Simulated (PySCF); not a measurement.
C11H20AlP: results and run times by method

C11H20AlP (SMILES [CH3][Al-]([CH3])([CH3])[P+](C)(C)c1ccccc1) has 33 atoms, and is taken here as neutral and with spin multiplicity 1. An NMR calculation at the PBE0/pcSseg-1 level (335 basis functions) needed 2.3 min in PySCF, on 1 thread of an Arm Neoverse V1. Every run below took under five minutes.

Neighbour distances include: Al–P 2.50 Å, C–P 1.82 to 1.83 Å, Al–C 1.99 Å, C–C 1.39 to 1.40 Å. NMR calculations, run with PySCF 2.14.0 (with in-house routines). Settings: pcSseg-1 (335 functions); density fitting. Hardware for each run: 1 thread of an Arm Neoverse V1.

Method  Mean C shielding (ppm)  Mean H shielding (ppm)  HOMO–LUMO gap (eV)  Wall time  Notes
PBE     108.6                   29.29                   3.59                3.0 min
PBE0    111.8                   29.34                   5.69                2.3 min    also field gradients

No ratio is drawn from the two times, since the runs differ in settings.

Times are wall-clock times, each measured once on a shared host, where other jobs can slow it. The results hold for the settings shown, and need not be converged.
